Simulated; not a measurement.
# What HF and PBE0 cost for NaHCl

NaHCl has 3 atoms, and is taken here as neutral and with spin multiplicity 2. A run at the PBE0-D4/def2-SVPD level (53 basis functions) took 1.8 s, on 1 thread of an Arm Neoverse V2. Every run below took under ten seconds.

Neighbour distances: Na–Cl 2.59 Å. No bond of normal length joins H and NaCl, which come within 2.17 Å. Single point with forces, run with an electronic-structure code. Settings: def2-SVPD (53 functions); unrestricted. PBE0-D4 took 1.8 s on 1 thread of an Arm Neoverse V2. Result: energy −622.61174 hartree, dipole 10.59 D.

Another geometry was used too. Neighbour distances: Na–Cl 2.28 Å. No bond of normal length joins H and NaCl, which come within 2.18 Å. Single point with forces, computed with an electronic-structure code. Settings: aug-cc-pVTZ (123 functions); unrestricted. HF took 1.9 s on 1 thread of an Arm Neoverse V2. Result: energy −621.94244 hartree, dipole 9.56 D.

The PBE0-D4/def2-SVPD run was launched with `dft run input.yaml --threads 1 --pin off --max-ram 2560MiB --backend cpu --events-out ev --progress --plain --runs-dir out`.

Each time is the wall time of a single run on a host shared with other jobs, which makes it rough. The times of the program are those of a development build of December 2026. Unless noted, its times include a search for a lower state from other starts. The results hold for the settings shown, and need not be converged.
